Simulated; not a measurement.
# Li2AlNH2 at 6 levels of theory: results, times and hardware

Li2AlNH2 has 6 atoms, and is taken here as neutral and with spin multiplicity 1. A run at the CCSD(T)/def2-TZVPP level (139 basis functions) finished in 11 s, on 2 threads of an Arm Neoverse V1.

Neighbour distances include: Al–N 1.71 Å, Li–Al 2.69 to 2.75 Å, Li–N 1.88 Å, Li–Li 2.86 Å. Single points, computed with an electronic-structure code. Settings: def2-TZVPP (139 functions). Hardware for each run: 2 threads of an Arm Neoverse V1.
- PBE-D4: 1.4 s; energy −313.24564 hartree
- r²SCAN-D4: 3.1 s; energy −313.42147 hartree
- B3LYP-D4: 1.9 s; energy −313.54116 hartree
- PBE0-D4: 1.6 s; energy −313.27311 hartree, HOMO–LUMO gap 4.60 eV
- ωB97M-V: 6.5 s; energy −313.43961 hartree
- CCSD(T) (6 frozen orbitals): 11 s; energy −312.91575 hartree, correlation energy −0.42845 hartree

At the same numerical settings on the same kind of machine, r²SCAN-D4 took about 2.2 times as long as PBE-D4, ωB97M-V about 4.7 times and CCSD(T) about 7.5 times.

The CCSD(T) run was launched with `dft run in.yaml --threads 2 --pin off --events-out ev --progress --plain --max-ram 4352MiB`.

Times are wall-clock times, each measured once on a host shared with other jobs, which makes it rough. The program was a development build of December 2026, and later builds may differ in speed. Unless noted, its times include a search for a lower state from other starts. The results hold for the settings shown, and need not be converged.
